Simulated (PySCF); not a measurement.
# C4H6O2: results and run times by method

C4H6O2 (SMILES CC1CC(=O)O1) has 12 atoms, and is taken here as neutral and with spin multiplicity 1. A run at the ωB97X-D3(BJ)/ma-def2-TZVP level (246 basis functions) needed 14 s in PySCF, on 1 thread of an Arm Neoverse V2.

Neighbour distances: C–O 1.19 to 1.46 Å, C–C 1.50 to 1.53 Å, C–H 1.10 Å. Single points, run with PySCF 2.14.0 (with in-house routines). Settings: density fitting. Each one ran with 1 thread of an Arm Neoverse V2.

| Method | Basis | Energy (hartree) | HOMO–LUMO gap (eV) | Dipole (D) | Wall time | Notes |
| --- | --- | --- | --- | --- | --- | --- |
| LDA | 6-31G* (96 functions) | −303.95543 | 5.53 | 4.15 | 4.9 s |  |
| M06-L | 6-31+G* (120 functions) | −306.45619 | 6.34 | 5.76 | 7.3 s | continuum solvent, benzonitrile |
| HSE06 | 6-31G (66 functions) | −306.04648 | 7.37 | 4.74 | 4.8 s |  |
| ωB97X-D3(BJ) | ma-def2-TZVP (246 functions) | −306.70432 | 11.50 | 4.63 | 14 s | also fields on a grid |

No ratio to LDA/6-31G* is drawn for M06-L/6-31+G*, HSE06/6-31G or ωB97X-D3(BJ)/ma-def2-TZVP, since the runs differ in settings.

Times are wall-clock times, each measured once on a shared host, where other jobs can slow it. The results hold for the settings shown, and need not be converged.
